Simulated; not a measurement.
# C2H7NOSi at 8 levels of theory: results, times and hardware

C2H7NOSi has 12 atoms, and is taken here with a charge of +1 and with spin multiplicity 2. A run at the CCSD(T)/def2-SVP level (109 basis functions) took 6.2 min, on 1 thread of an Arm Neoverse V1. Every run below took under ten minutes.

Neighbour distances include: Si–O 1.64 Å, Si–N 1.70 Å, Si–C 1.82 Å, C–C 1.60 Å. Single points, run with an electronic-structure code. Settings: def2-SVP (109 functions); unrestricted. Each one ran with 1 thread of an Arm Neoverse V1.

| Method | Energy (hartree) | Correlation energy (hartree) | Wall time | Notes |
| --- | --- | --- | --- | --- |
| PBE | −498.96541 | – | 23 s |  |
| SVWN5 | −496.48388 | – | 12 s |  |
| r²SCAN | −499.22606 | – | 47 s |  |
| HF | −497.53932 | – | 20 s |  |
| B3LYP | −499.38188 | – | 25 s |  |
| PBE0 | −499.00453 | – | 31 s |  |
| MP2 | −498.25049 | −0.71116 | 16 s | 9 frozen orbitals |
| CCSD(T) | −498.31987 | −0.78055 | 6.2 min | 9 frozen orbitals |

No ratio to PBE is drawn for the higher levels, because of different settings or searches for a lower state. MP2 gives 91 % of the correlation energy of CCSD(T).

The CCSD(T) run was launched with `dft run input.yaml --threads 1 --pin off --max-ram 2610MiB --events-out events.jsonl --progress --plain --runs-dir runs`.

Each time is the wall time of a single run on a shared host, where other jobs can slow it. The times of the program are those of a development build of December 2026. Unless noted, its times include a search for a lower state from other starts. The results hold for the settings shown, and need not be converged.
